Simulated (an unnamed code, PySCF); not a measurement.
# How long does CCSD(T) take for C6H7N2P?

C6H7N2P (SMILES Cc1cpc(C#N)n1C) has 16 atoms, and is taken here as neutral and with spin multiplicity 1. A run at the CCSD(T)/def2-SVP level (165 basis functions) finished in 61 s in the unnamed code, on 4 threads of an Arm Neoverse V1.

Neighbour distances: C–P 1.75 to 1.76 Å, C–N 1.16 to 1.46 Å, C–C 1.38 to 1.50 Å, C–H 1.09 to 1.10 Å. Single points, run with the unnamed code. Each one ran with 4 threads of an Arm Neoverse V1.

| Method | Basis | Energy (hartree) | Correlation energy (hartree) | Wall time | Notes |
| --- | --- | --- | --- | --- | --- |
| MP2 | def2-TZVPP (388 functions) | −682.54356 | −1.51468 | 17 s | 13 frozen orbitals |
| CCSD(T) | def2-SVP (165 functions) | −681.87963 | −1.34603 | 61 s | 13 frozen orbitals |

No cost ratio is given, since the runs differ in settings.

Another geometry was used too. Neighbour distances: C–P 1.74 to 1.75 Å, C–N 1.15 to 1.44 Å, C–C 1.37 to 1.49 Å, C–H 1.07 to 1.09 Å. TDDFT calculation with polarisability, computed with PySCF 2.14.0 (with in-house routines). Settings: def2-SVPD (240 functions); density fitting; PBE0 (6 singlets and 2 triplets). Result: lowest singlet excitation 4.74 eV, HOMO–LUMO gap 5.20 eV.

Neighbour distances: C–P 1.74 to 1.75 Å, C–N 1.15 to 1.44 Å, C–C 1.37 to 1.49 Å, C–H 1.07 to 1.09 Å. Single point, computed with the unnamed code. Settings: def2-SVP (165 functions); no search from other starts. r²SCAN-D4 took 2.7 s on 4 threads of an Arm Neoverse V1. Result: energy −683.11517 hartree.

The CCSD(T)/def2-SVP run was launched with `dft run input.yaml --threads 4 --pin off --max-ram 7830MiB --events-out events.jsonl --progress --plain --runs-dir runs`.

Each time is the wall time of a single run on a host shared with other jobs, which makes it rough. The unnamed code was a development build of December 2026, and later builds may differ in speed. Unless noted, its times include a search for a lower state from other starts. Results belong to these settings; their convergence is not shown here.
